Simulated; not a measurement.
# CH3LiSi: results and run times by method

CH3LiSi has 6 atoms, and is taken here as neutral and with spin multiplicity 1. A run at the r²SCAN-D4/def2-SVP level (56 basis functions) finished in 1.5 s, on 1 thread of an Arm Neoverse V2. Every run below took under ten seconds.

Neighbour distances include: Si–C 1.76 Å, Li–Si 2.56 Å, Li–C 2.32 Å, C–H 1.08 Å. Single points, run with an electronic-structure code. Each run used 1 thread of an Arm Neoverse V2.
- r²SCAN-D4 (def2-SVP, 56 functions; no search from other starts): 1.5 s; energy −336.60204 hartree
- HF (STO-3G, 22 functions): 0.10 s; energy −331.98316 hartree

No cost ratio is given, since the runs differ in settings.

The r²SCAN-D4/def2-SVP run was launched with `dft run input.yaml --threads 1 --pin off --max-ram 2610MiB --events-out events.jsonl --progress --plain --runs-dir runs`.

Each time is the wall time of a single run on a shared host, where other jobs can slow it. The program was a development build of December 2026, and later builds may differ in speed. Unless noted, its times include a search for a lower state from other starts. Results belong to these settings; their convergence is not shown here.
